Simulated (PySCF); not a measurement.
# C6H9O: results and run times by method

C6H9O (SMILES COCc1c[c+]1C) has 16 atoms, and is taken here with a charge of +1 and with spin multiplicity 1. An NMR calculation at the PBE0/pcSseg-0 level (81 basis functions) needed 14 s in PySCF, on 1 thread of an Arm Neoverse N1. Every run below took under a minute.

Neighbour distances: C–O 1.39 to 1.42 Å, C–C 1.38 to 1.44 Å, C–H 1.07 to 1.11 Å. NMR calculations, computed with PySCF 2.14.0 (with in-house routines). Settings: density fitting. Each run used 1 thread of an Arm Neoverse N1.
- B97-D (STO-3G, 44 functions): 11 s; mean C shielding 137.4 ppm, mean H shielding 28.66 ppm, HOMO–LUMO gap 0.95 eV
- OPBE (cc-pVDZ, 143 functions): 27 s; mean C shielding 87.7 ppm, mean H shielding 26.92 ppm, HOMO–LUMO gap 2.67 eV
- PBE0 (pcSseg-0, 81 functions; also field gradients and a triplet excitation): 14 s; mean C shielding 70.4 ppm, mean H shielding 28.22 ppm, HOMO–LUMO gap 4.81 eV

No ratio to B97-D/STO-3G is drawn for PBE0/pcSseg-0, since the runs differ in settings.

Each time is the wall time of a single run on a host shared with other jobs, which makes it rough. Results belong to these settings; their convergence is not shown here.
